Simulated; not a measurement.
# How long does CCSD(T) take for Al2SiH4F?

Al2SiH4F has 8 atoms, and is taken here with a charge of +1 and with spin multiplicity 1. A run at the CCSD(T)/def2-TZVPP level (213 basis functions) finished in 28 s, on 2 threads of an Intel Xeon 6975P-C (Granite Rapids). Every run below took under a minute.

Neighbour distances: Al–Si 2.51 Å, Al–F 1.78 to 1.85 Å, Si–H 1.53 Å, Al–H 1.56 to 1.58 Å. Single points, computed with an electronic-structure code. Settings: def2-TZVPP (213 functions). Hardware for each run: 2 threads of an Intel Xeon 6975P-C (Granite Rapids).

| Method | Energy (hartree) | Correlation energy (hartree) | HOMO–LUMO gap (eV) | Wall time | Notes |
| --- | --- | --- | --- | --- | --- |
| PBE-D4 | −875.88747 | – | – | 1.7 s |  |
| r²SCAN-D4 | −876.27946 | – | – | 2.9 s |  |
| B3LYP-D4 | −876.49444 | – | – | 2.3 s |  |
| PBE0-D4 | −875.96081 | – | 3.26 | 2.4 s |  |
| ωB97M-V | −876.32859 | – | – | 6.5 s |  |
| CCSD(T) | −874.94239 | −0.55360 | – | 28 s | 16 frozen orbitals |

On like hardware and at like settings, r²SCAN-D4 took about 1.7 times as long as PBE-D4, ωB97M-V about 3.9 times and CCSD(T) about 17 times.

The CCSD(T) run was launched with `dft run in.yaml --threads 2 --pin off --events-out ev --progress --plain --max-ram 4352MiB`.

Each time is the wall time of a single run on a shared host, where other jobs can slow it. The program was a development build of December 2026, and later builds may differ in speed. Unless noted, its times include a search for a lower state from other starts. Results belong to these settings; their convergence is not shown here.
